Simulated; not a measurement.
# The cost of calculations on Zr32CO64

The system is a supercell of composition Zr32CO64. A run at the HSE06 level (97 atoms, 1×1×1 k mesh) took 4.0 min, on 8 threads of an Arm Neoverse V1.

Cell: 97 atoms, edges of 10.379, 10.483 and 10.758 Å, angles of 90°, 99.7° and 90°, 11.90 Å³ per atom. Single points with forces, run with an electronic-structure code. Settings: no spin polarisation. Each run used 8 threads of an Arm Neoverse V1.

| Method | Basis | k mesh | Gap (eV) | Largest force (eV/Å) | Wall time |
| --- | --- | --- | --- | --- | --- |
| PBE | PAW (an earlier set), 420 eV | 1×1×1 shifted | 1.95 | 0.035 | 31 s |
| r²SCAN | PAW (an earlier set), 500 eV | 1×1×1 | 2.19 | 0.231 | 20 s |
| HSE06 | PAW (an earlier set), 420 eV | 1×1×1 | 3.06 | 0.484 | 4.0 min |

No ratio to PBE is drawn for r²SCAN or HSE06, since the runs differ in settings.

The HSE06 run was launched with `dft run input.yaml --threads 8 --pin off --max-ram 19783MiB --backend cpu --events-out ev --progress --plain --runs-dir out`.

Times are wall-clock times, each measured once on a host shared with other jobs, which makes it rough. The times of the program are those of a development build of December 2026. Gaps lie between the cell's highest filled and lowest empty level on the k mesh. Results belong to these settings; their convergence is not shown here.
